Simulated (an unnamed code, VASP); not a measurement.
# What r²SCAN cost for Ir2Se2S

The system is a crystal of composition Ir2Se2S. A run at the r²SCAN level (5 atoms, 12×12×12 k mesh) needed 83 s in the unnamed code, on 1 thread of an Intel Xeon at 2.7 GHz.

Starting cell: 5 atoms, space group R-3m, edges of 7.690 Å, angles of 31.6°, 22.16 Å³ per atom. Relaxation of cell and atoms, computed with VASP 6.6.1. Further output: populations. Settings: plane waves to 500 eV with PAW (Ir, S, Se); a 6×6×6 k mesh; spin-polarised; PBE. Result: relaxed volume 22.01 Å³/atom, no gap.

Another cell: 5 atoms, space group R-3m, edges of 7.799 Å, angles of 30.7°, 21.95 Å³ per atom. Single point with forces and stress, run with the unnamed code. Settings: plane waves to 500 eV with PAW; a 12×12×12 k mesh; no spin polarisation. r²SCAN took 83 s on 1 thread of an Intel Xeon at 2.7 GHz. Result: no gap, pressure −2.8 GPa, largest force 0.354 eV/Å.

The r²SCAN run was launched with `dft run input.yaml --threads 1 --pin off --max-ram 2560MiB --backend cpu --events-out ev --progress --plain --runs-dir out`.

Each time is the wall time of a single run on a host shared with other jobs, which makes it rough. The unnamed code was a development build of December 2026, and later builds may differ in speed. The results hold for the settings shown, and need not be converged.
